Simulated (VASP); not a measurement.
# Mo2SeS3: results and run times by method

The system is an interface cell of composition Mo2SeS3. A run at the HSE06 level (6 atoms, 6×6×1 k mesh) needed 76 min in VASP, with 1 MPI rank on an Intel Xeon Platinum 8259CL (Cascade Lake).

Cell: 6 atoms, edges of 3.205, 3.205 and 24.520 Å, angles of 90°, 90° and 120°. Single points with forces and stress, computed with VASP 6.6.1. Settings: no spin polarisation.

| Method | Basis | k mesh | Gap (eV) | Largest force (eV/Å) | Wall time | Hardware | Notes |
| --- | --- | --- | --- | --- | --- | --- | --- |
| PBEsol | PAW (Mo_sv, S, Se), 400 eV | 12×12×1 | 1.02 | 0.162 | 2.0 min | 1 MPI rank, Intel Xeon | also fields on a grid |
| r²SCAN+rVV10 | PAW (Mo_sv, S, Se), 440 eV | 12×12×1 | 1.11 | 0.074 | 8.8 min | 1 MPI rank, Intel Xeon |  |
| HSE06 | PAW (Mo_sv, S, Se), 400 eV | 6×6×1 | 1.51 | 0.422 | 76 min | 1 MPI rank, Intel Xeon Platinum 8259CL (Cascade Lake) | also fields on a grid |

No ratio to PBEsol is drawn for r²SCAN+rVV10 or HSE06, since the runs differ in hardware or settings. The times of r²SCAN+rVV10 and HSE06 include a first step with PBE, which took 72 s and 44 s.

Each step of the HSE06 run was launched with `mpirun -np 1 vasp_std > vasp.out`.

Each time is the wall time of a single run on a shared host, where other jobs can slow it. Gaps lie between the cell's highest filled and lowest empty level on the k mesh. Results belong to these settings; their convergence is not shown here.
